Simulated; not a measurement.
What LDA and r²SCAN cost for W14Cu

The system is a supercell of composition W14Cu. A run at the r²SCAN level (15 atoms, 3×3×3 k mesh) took 8.6 s, on 8 threads of an Intel Xeon 6975P-C (Granite Rapids). Every run below took under ten seconds.

Cell: 15 atoms, edges of 6.368 Å, angles of 90°, 17.22 Å³ per atom. Single points with forces, computed with an electronic-structure code. Settings: a 3×3×3 k mesh; no spin polarisation. Hardware for each run: 8 threads of an Intel Xeon 6975P-C (Granite Rapids).

Method  Basis                         Gap (eV)  Largest force (eV/Å)  Wall time
LDA     PAW (an earlier set), 420 eV  none      0.243                 4.0 s
PBEsol  PAW (an earlier set), 420 eV  none      0.122                 4.1 s
r²SCAN  PAW (an earlier set), 500 eV  none      0.114                 8.6 s

No ratio to LDA is drawn for r²SCAN, since the runs differ in settings.

The r²SCAN run was launched with:
    dft run input.yaml --threads 8 --pin off --max-ram 18841MiB --backend cpu --events-out ev --progress --plain --runs-dir out

Times are wall-clock times, each measured once on a host shared with other jobs, which makes it rough. The times of the program are those of a development build of December 2026. The results hold for the settings shown, and need not be converged.
